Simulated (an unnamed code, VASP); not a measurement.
# Li2Se at 2 levels of theory: results, times and hardware

The system is a crystal of composition Li2Se. A relaxation of cell and atoms at the r²SCAN+rVV10 level (6 atoms, 6×6×6 k mesh) needed 31 s in the unnamed code, on 2 threads of an AMD EPYC 7R13 (Zen 3).

Starting cell: 6 atoms, space group R-3m, edges of 8.066 Å, angles of 29.8°, 19.11 Å³ per atom. Relaxation of cell and atoms, computed with the unnamed code. Settings: plane waves to 500 eV with PAW; a 6×6×6 k mesh; no spin polarisation. r²SCAN+rVV10 took 31 s on 2 threads of an AMD EPYC 7R13 (Zen 3). Result: relaxed volume 19.32 Å³/atom, gap 3.23 eV.

Starting cell: 3 atoms, space group Fm-3m, edges of 4.315 Å, angles of 60°, 18.95 Å³ per atom. Relaxation of cell and atoms, run with VASP 6.6.1. Settings: plane waves to 750 eV with PAW (Li_sv, Se); a 6×6×6 k mesh; no spin polarisation; PBE with 1 MPI rank on an AMD EPYC 7R43 (Zen 3). Result: relaxed volume 18.04 Å³/atom, gap 2.97 eV.

The r²SCAN+rVV10 run was launched with `dft run input.yaml --threads 2 --pin off --max-ram 20275MiB --backend cpu --events-out ev --progress --plain --runs-dir out`.

Times are wall-clock times, each measured once on a host shared with other jobs, which makes it rough. The unnamed code was a development build of December 2026, and later builds may differ in speed. Gaps are read on the k mesh, which can miss the band edges. Results belong to these settings; their convergence is not shown here.
